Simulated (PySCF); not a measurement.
# Timings for C4H8F2Si: CAM-B3LYP and PBE0

C4H8F2Si (SMILES FC1CCC(F)[SiH2]1) has 15 atoms, and is taken here as neutral and with spin multiplicity 1. An NMR calculation at the PBE0/pcSseg-1 level (166 basis functions) needed 47 s in PySCF, on 1 thread of an Arm Neoverse N1.

Neighbour distances include: Si–C 1.93 Å, C–F 1.39 Å, C–C 1.53 Å, Si–H 1.46 Å. NMR calculation with field gradients and fields on a grid, run with PySCF 2.14.0 (with in-house routines). Settings: pcSseg-1 (166 functions); density fitting. PBE0 took 47 s on 1 thread of an Arm Neoverse N1. Result: mean C shielding 122.7 ppm, mean H shielding 28.25 ppm, HOMO–LUMO gap 8.23 eV.

Another geometry was used too. Neighbour distances include: Si–C 1.92 Å, C–F 1.39 Å, C–C 1.52 to 1.53 Å, Si–H 1.49 Å. TDDFT calculation with polarisability, run with PySCF 2.14.0 (with in-house routines). Settings: def2-SVPD (214 functions); density fitting; continuum solvent, chloroform. CAM-B3LYP (6 singlets) took 47 s on 1 thread of an Arm Neoverse V1. Result: lowest singlet excitation 7.32 eV, HOMO–LUMO gap 10.73 eV.

Times are wall-clock times, each measured once on a shared host, where other jobs can slow it. The results hold for the settings shown, and need not be converged.
